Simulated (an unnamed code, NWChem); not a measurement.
Timings for TaHO2ClF: LDA, CCSD(T) and more

TaHO2ClF (SMILES [O]=[Ta]([OH])([F])[Cl]) has 6 atoms, and is taken here as neutral and with spin multiplicity 1. A run at the CCSD(T)/def2-TZVPP level (205 basis functions) finished in 70 s in the unnamed code, on 4 threads of an Intel Xeon Platinum 8488C (Sapphire Rapids). Every run below took under five minutes.

Neighbour distances: Ta–Cl 2.30 Å, Ta–F 1.87 Å, Ta–O 1.71 to 1.89 Å, O–H 0.96 Å. Single points, computed with the unnamed code. Settings: core potential. Each one ran with 4 threads of an Intel Xeon Platinum 8488C (Sapphire Rapids).

Method      Basis                       Energy (hartree)  Correlation energy (hartree)  HOMO–LUMO gap (eV)  Dipole (D)  Wall time  Notes
LDA         def2-TZVPP (205 functions)  −765.24222        –                             5.22                –           0.75 s
BLYP-D4     def2-TZVPP (205 functions)  −768.50517        –                             5.24                –           1.2 s
B97M-V      def2-TZVPP (205 functions)  −768.32918        –                             5.86                –           4.0 s
r²SCAN-D4   def2-TZVPP (205 functions)  −768.42225        –                             5.79                3.55        2.5 s      also forces
HSE06-D4    def2-TZVPP (205 functions)  −768.08883        –                             6.85                –           1.8 s
PBE0-D4     def2-TZVPP (205 functions)  −768.10786        –                             7.64                –           1.6 s
r²SCAN0-D4  def2-TZVPP (205 functions)  −768.31442        –                             8.00                –           2.6 s
PBE-QIDH    def2-TZVPP (205 functions)  −767.90129        –                             –                   –           3.2 s      8 frozen orbitals
MP2         def2-QZVPP (352 functions)  −767.52150        −1.46266                      –                   –           7.5 s      8 frozen orbitals
RPA@PBE     def2-TZVPP (205 functions)  −767.89694        −1.95198                      –                   –           3.4 s      8 frozen orbitals
CCSD(T)     def2-TZVPP (205 functions)  −767.40308        −1.36940                      –                   –           70 s       8 frozen orbitals

At the same numerical settings on the same kind of machine, PBE-QIDH/def2-TZVPP took about 2.6 times as long as BLYP-D4/def2-TZVPP, RPA@PBE/def2-TZVPP about 2.8 times and CCSD(T)/def2-TZVPP about 58 times. No ratio to BLYP-D4/def2-TZVPP is drawn for r²SCAN-D4/def2-TZVPP or MP2/def2-QZVPP, since the runs differ in settings.

The geometry is the same as above. Single points, run with NWChem 7.3.0. Settings: core potential.

Method  Basis                      Energy (hartree)  HOMO–LUMO gap (eV)  Dipole (D)  Hardware                                               Notes
HF      def2-SVP (97 functions)    −765.52577        –                   4.14        1 thread, Intel Xeon Platinum 8488C (Sapphire Rapids)  also forces
PBE0    def2-TZVP (176 functions)  −768.09471        7.61                3.63        1 thread, Intel Xeon 6975P-C (Granite Rapids)          also forces
B2PLYP  def2-SVP (97 functions)    −767.54880        –                   –           1 thread, Intel Xeon 6975P-C (Granite Rapids)          8 frozen orbitals

No ratio to HF/def2-SVP is drawn for PBE0/def2-TZVP or B2PLYP/def2-SVP, since the runs differ in hardware and settings.

The CCSD(T)/def2-TZVPP run was launched with:
    dft run in.yaml --threads 4 --pin off --events-out ev --progress --plain --max-ram 10444MiB

Each time is the wall time of a single run on a shared host, where other jobs can slow it. The unnamed code was a development build of December 2026, and later builds may differ in speed. Unless noted, its times include a search for a lower state from other starts. The results hold for the settings shown, and need not be converged.
